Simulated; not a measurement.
# CH5Ge2N at 2 levels of theory: results, times and hardware

CH5Ge2N has 9 atoms, and is taken here as neutral and with spin multiplicity 1. A run at the CCSD(T)/def2-SVP level (117 basis functions) took 39 s, on 2 threads of an Intel Xeon at 2.5 GHz (Skylake/Cascade Lake).

Neighbour distances include: Ge–Ge 2.84 Å, Ge–N 1.77 to 1.97 Å, Ge–C 2.01 Å, Ge–H 1.79 to 1.83 Å. Single points, run with an electronic-structure code. Each run used 2 threads of an Intel Xeon at 2.5 GHz (Skylake/Cascade Lake).

| Method | Basis | Energy (hartree) | Correlation energy (hartree) | Wall time | Notes |
| --- | --- | --- | --- | --- | --- |
| MP2 | def2-TZVPP (228 functions) | −4246.85426 | −0.87672 | 17 s | 20 frozen orbitals |
| CCSD(T) | def2-SVP (117 functions) | −4246.14222 | −0.80742 | 39 s | 20 frozen orbitals |

No cost ratio is given, since the runs differ in settings.

The CCSD(T)/def2-SVP run was launched with `dft run input.yaml --threads 2 --pin off --max-ram 4350MiB --events-out events.jsonl --progress --plain --runs-dir runs`.

Each time is the wall time of a single run on a host shared with other jobs, which makes it rough. The times of the program are those of a development build of December 2026. Unless noted, its times include a search for a lower state from other starts. The results hold for the settings shown, and need not be converged.
